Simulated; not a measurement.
# How long does PBE0 take for C4H2F2S?

C4H2F2S (SMILES Fc1cscc1F) has 9 atoms, and is taken here as neutral and with spin multiplicity 3, which need not be its ground state. A run at the PBE0/def2-SVPD level (169 basis functions) needed 19 s, on 2 threads of an Intel Xeon Platinum 8375C (Ice Lake). Every run below took under a minute.

Neighbour distances: C–S 1.72 Å, C–F 1.32 Å, C–C 1.37 to 1.43 Å, C–H 1.09 Å. Single point, computed with an electronic-structure code. Settings: def2-SVPD (169 functions); unrestricted. PBE0 took 19 s on 2 threads of an Intel Xeon Platinum 8375C (Ice Lake). Result: energy −750.46044 hartree.

Another geometry was used too. Neighbour distances: C–S 1.71 Å, C–F 1.34 Å, C–C 1.36 to 1.42 Å, C–H 1.07 Å. Single point, run with an electronic-structure code. Settings: def2-SVP (112 functions); unrestricted; no search from other starts. r²SCAN-D4 took 12 s on 2 threads of an AMD EPYC (Zen 3). Result: energy −750.74046 hartree.

The PBE0/def2-SVPD run was launched with `dft run input.yaml --threads 2 --pin off --max-ram 4350MiB --events-out events.jsonl --progress --plain --runs-dir runs`.

Times are wall-clock times, each measured once on a host shared with other jobs, which makes it rough. The program was a development build of December 2026, and later builds may differ in speed. Unless noted, its times include a search for a lower state from other starts. The results hold for the settings shown, and need not be converged.
